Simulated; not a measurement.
# What r²SCAN and CCSD(T) cost for C5H2N2OS

C5H2N2OS (SMILES N#Cc1nsccc1=O) has 11 atoms, and is taken here as neutral and with spin multiplicity 1. A run at the CCSD(T)/def2-SVP level (140 basis functions) needed 37 s, on 4 threads of an Arm Neoverse V1.

Neighbour distances include: N–S 1.65 Å, C–S 1.74 Å, C–O 1.22 Å, C–N 1.16 to 1.30 Å. Single points, run with an electronic-structure code. Hardware for each run: 4 threads of an Arm Neoverse V1.
- MP2 (def2-TZVPP, 318 functions; 13 frozen orbitals): 14 s; energy −773.42601 hartree, correlation energy −1.54282 hartree
- CCSD(T) (def2-SVP, 140 functions; 13 frozen orbitals): 37 s; energy −772.64633 hartree, correlation energy −1.34194 hartree

No cost ratio is given, since the runs differ in settings.

Another geometry was used too. Neighbour distances include: N–S 1.60 Å, C–S 1.73 Å, C–O 1.22 Å, C–N 1.14 to 1.29 Å. Single point, run with an electronic-structure code. Settings: def2-SVP (140 functions); no search from other starts. r²SCAN-D4 took 2.7 s on 4 threads of an Arm Neoverse V1. Result: energy −773.95354 hartree.

The CCSD(T)/def2-SVP run was launched with `dft run input.yaml --threads 4 --pin off --max-ram 7830MiB --events-out events.jsonl --progress --plain --runs-dir runs`.

Each time is the wall time of a single run on a host shared with other jobs, which makes it rough. The program was a development build of December 2026, and later builds may differ in speed. Unless noted, its times include a search for a lower state from other starts. The results hold for the settings shown, and need not be converged.
